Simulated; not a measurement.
# The cost of calculations on GeH4S2O

GeH4S2O (SMILES [OH][GeH2][S]S) has 8 atoms, and is taken here as neutral and with spin multiplicity 1. A geometry optimisation at the r²SCAN/def2-SVP level (102 basis functions) finished in 54 s, on 2 threads of an Intel Xeon Platinum 8375C (Ice Lake).

Neighbour distances at the start include: Ge–S 2.20 Å, Ge–O 1.73 Å, S–S 2.08 Å, Ge–H 1.56 to 1.57 Å. Geometry optimisations, run with an electronic-structure code. Settings: def2-SVP (102 functions).

| Method | Energy (hartree) | Dipole (D) | Wall time | Hardware |
| --- | --- | --- | --- | --- |
| PBE-D4 | −2949.74808 | 0.62 | 16 s | 2 threads, AMD EPYC 9R45 (Zen 5) |
| r²SCAN | −2950.38745 | 1.06 | 54 s | 2 threads, Intel Xeon Platinum 8375C (Ice Lake) |

No ratio is drawn from the two times, since the runs differ in hardware and settings.

The r²SCAN run was launched with `dft run input.yaml --threads 2 --pin off --max-ram 3072MiB --backend cpu --events-out ev --progress --plain --runs-dir out`.

Each time is the wall time of a single run on a host shared with other jobs, which makes it rough. The times of the program are those of a development build of December 2026. Unless noted, its times include a search for a lower state from other starts. The results hold for the settings shown, and need not be converged.
